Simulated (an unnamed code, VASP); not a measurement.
Ta3Ag4N4: PBEsol and r²SCAN

The system is an interface cell of composition Ta3Ag4N4. A run at the r²SCAN+rVV10 level (11 atoms, 15×15×1 k mesh) finished in 2.2 h in VASP, with 1 MPI rank on an Intel Xeon (Emerald Rapids).

Cell: 11 atoms, edges of 2.926, 2.926 and 29.552 Å, angles of 90°, 90° and 120°. Single point with forces and fields on a grid, run with the unnamed code. Settings: plane waves to 420 eV with PAW (an earlier set); a 21×21×1 k mesh; no spin polarisation; PBEsol. Result: no gap, largest force 0.047 eV/Å.

Another structure of this composition: 11 atoms, edges of 2.933, 2.933 and 28.759 Å, angles of 90°, 90° and 120°. Single point with forces and stress, run with VASP 6.6.1. Settings: plane waves to 580 eV with PAW (Ag, N, Ta_pv); a 15×15×1 k mesh; no spin polarisation. r²SCAN+rVV10 took 2.2 h with 1 MPI rank on an Intel Xeon (Emerald Rapids). Result: no gap, largest force 0.179 eV/Å.

The time of r²SCAN+rVV10 includes a first step with PBE, which took 43 min.

Each step of the r²SCAN+rVV10 run was launched with:
    mpirun -np 1 vasp_std > vasp.out

Each time is the wall time of a single run on a host shared with other jobs, which makes it rough. Results belong to these settings; their convergence is not shown here.
